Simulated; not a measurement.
# The cost of calculations on CH3BCl2

CH3BCl2 has 7 atoms, and is taken here with a charge of +1 and with spin multiplicity 2. A run at the CCSD(T)/def2-TZVPP level (188 basis functions) needed 2.6 min, on 4 threads of an Arm Neoverse V1. Every run below took under five minutes.

Neighbour distances: B–Cl 1.75 Å, B–C 1.55 Å, C–H 1.09 to 1.10 Å. Single points, computed with an electronic-structure code. Settings: unrestricted. Each run used 4 threads of an Arm Neoverse V1.

| Method | Basis | Energy (hartree) | Correlation energy (hartree) | Wall time | Notes |
| --- | --- | --- | --- | --- | --- |
| PBE-D4 | def2-TZVPP (188 functions) | −984.43884 | – | 8.0 s |  |
| r²SCAN-D4 | def2-TZVPP (188 functions) | −984.80058 | – | 18 s |  |
| B3LYP-D4 | def2-TZVPP (188 functions) | −984.93990 | – | 11 s |  |
| PBE0-D4 | def2-TZVPP (188 functions) | −984.51103 | – | 8.0 s |  |
| ωB97M-V | def2-TZVPP (188 functions) | −984.80395 | – | 38 s |  |
| B2PLYP | def2-TZVPP (188 functions) | −984.56431 | – | 22 s | 12 frozen orbitals |
| MP2 | def2-QZVPP (344 functions) | −983.74278 | −0.66608 | 71 s | 12 frozen orbitals |
| CCSD(T) | def2-TZVPP (188 functions) | −983.74913 | −0.70079 | 2.6 min | 12 frozen orbitals |

No ratio to PBE-D4/def2-TZVPP is drawn for the higher levels, because of different settings or searches for a lower state.

The CCSD(T)/def2-TZVPP run was launched with `dft run in.yaml --threads 4 --pin off --events-out ev --progress --plain --max-ram 10444MiB`.

Each time is the wall time of a single run on a host shared with other jobs, which makes it rough. The times of the program are those of a development build of December 2026. Unless noted, its times include a search for a lower state from other starts. The results hold for the settings shown, and need not be converged.
